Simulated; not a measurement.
# The cost of calculations on Si2H4O2

Si2H4O2 (SMILES O[Si]O[SiH3]) has 8 atoms, and is taken here as neutral and with spin multiplicity 3, which need not be its ground state. A run at the B3LYP-D3(BJ)/6-31++G** level (104 basis functions) finished in 4.0 s, on 2 threads of an AMD EPYC 7R13 (Zen 3). Every run below took under ten seconds.

Neighbour distances: Si–O 1.64 to 1.66 Å, Si–H 1.48 to 1.49 Å, O–H 0.96 Å. Single points with forces, run with an electronic-structure code. Hardware for each run: 2 threads of an AMD EPYC 7R13 (Zen 3).
- B3LYP-D3(BJ) (6-31++G**, 104 functions; unrestricted): 4.0 s; energy −731.84123 hartree, dipole 1.51 D
- CAM-B3LYP (pcseg-2, 184 functions; restricted open-shell; scalar-relativistic): 6.5 s; energy −733.09516 hartree, dipole 1.33 D

No ratio is drawn from the two times, since the runs differ in settings.

The B3LYP-D3(BJ)/6-31++G** run was launched with `dft run in.yaml --threads 2 --pin off --events-out ev --progress --plain --max-ram 22528MiB --backend cpu`.

Each time is the wall time of a single run on a host shared with other jobs, which makes it rough. The times of the program are those of a development build of December 2026. Unless noted, its times include a search for a lower state from other starts. The results hold for the settings shown, and need not be converged.
